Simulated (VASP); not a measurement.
# Timings for RbTi: PBEsol and r²SCAN

The system is a crystal of composition RbTi. A run at the r²SCAN level (2 atoms, 9×9×9 k mesh) finished in 83 s in VASP, with 1 MPI rank on an Intel Xeon Platinum 8488C (Sapphire Rapids).

Starting cell: 2 atoms, space group Pm-3m, edges of 4.006 Å, angles of 90°, 32.15 Å³ per atom. Relaxation of cell and atoms, run with VASP 6.6.1. Settings: plane waves to 600 eV with PAW (Rb_sv, Ti_sv); a 10×10×10 k mesh; no spin polarisation. PBEsol took 2.8 min with 1 MPI rank on an AMD EPYC 7R13 (Zen 3). Result: relaxed volume 32.31 Å³/atom, no gap.

Another cell: 2 atoms, space group Pm-3m, edges of 3.946 Å, angles of 90°, 30.72 Å³ per atom. Single point, run with VASP 6.6.1. Settings: plane waves to 550 eV with PAW (Rb_sv, Ti_sv); a 9×9×9 k mesh; no spin polarisation. r²SCAN took 83 s with 1 MPI rank on an Intel Xeon Platinum 8488C (Sapphire Rapids). Result: no gap, pressure 2.9 GPa.

The time of r²SCAN includes a first step with PBE, which took 18 s.

Each step of the r²SCAN run was launched with `mpirun -np 1 vasp_std > vasp.out`.

Each time is the wall time of a single run on a host shared with other jobs, which makes it rough. Results belong to these settings; their convergence is not shown here.
